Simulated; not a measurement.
# How long does CCSD(T) take for SiPN2H5?

SiPN2H5 (SMILES N[SiH]1NP1) has 9 atoms, and is taken here as neutral and with spin multiplicity 1. A run at the CCSD(T)/def2-TZVPP level (216 basis functions) needed 85 s, on 2 threads of an Arm Neoverse V1. Every run below took under five minutes.

Neighbour distances include: Si–P 2.20 Å, P–N 1.79 Å, Si–N 1.69 to 1.70 Å, P–H 1.43 Å. Single points, computed with an electronic-structure code. Hardware for each run: 2 threads of an Arm Neoverse V1.

| Method | Basis | Energy (hartree) | Correlation energy (hartree) | HOMO–LUMO gap (eV) | Dipole (D) | Wall time | Notes |
| --- | --- | --- | --- | --- | --- | --- | --- |
| BLYP-D4 | def2-TZVPP (216 functions) | −743.42733 | – | 4.31 | – | 2.7 s |  |
| revPBE-D4 | def2-TZVPP (216 functions) | −743.31607 | – | 4.38 | – | 2.5 s |  |
| B97M-V | def2-TZVPP (216 functions) | −743.27569 | – | 4.86 | – | 12 s |  |
| r²SCAN-D4 | def2-TZVPP (216 functions) | −743.34345 | – | 4.84 | 2.24 | 6.5 s | also forces |
| HSE06-D4 | def2-TZVPP (216 functions) | −743.06253 | – | 5.61 | – | 4.1 s |  |
| LC-ωPBE | def2-TZVPP (216 functions) | −743.18933 | – | 11.18 | – | 3.3 s |  |
| PBE0-D4 | def2-TZVPP (216 functions) | −743.08204 | – | 6.38 | – | 3.6 s |  |
| B2PLYP | def2-TZVPP (216 functions) | −743.12211 | – | – | – | 7.0 s | 12 frozen orbitals |
| MP2 | def2-QZVPP (404 functions) | −742.34207 | −0.74251 | – | – | 23 s | 12 frozen orbitals |
| RPA@PBE | def2-TZVPP (216 functions) | −742.66824 | −1.14607 | – | – | 7.5 s | 12 frozen orbitals |
| CCSD(T) | def2-TZVPP (216 functions) | −742.33355 | −0.75897 | – | – | 85 s | 12 frozen orbitals |

With matching settings and hardware, B2PLYP/def2-TZVPP took about 2.6 times as long as BLYP-D4/def2-TZVPP, RPA@PBE/def2-TZVPP about 2.8 times and CCSD(T)/def2-TZVPP about 32 times. No ratio to BLYP-D4/def2-TZVPP is drawn for r²SCAN-D4/def2-TZVPP or MP2/def2-QZVPP, since the runs differ in settings.

The CCSD(T)/def2-TZVPP run was launched with `dft run in.yaml --threads 2 --pin off --events-out ev --progress --plain --max-ram 4352MiB`.

Each time is the wall time of a single run on a shared host, where other jobs can slow it. The times of the program are those of a development build of December 2026. Unless noted, its times include a search for a lower state from other starts. The results hold for the settings shown, and need not be converged.
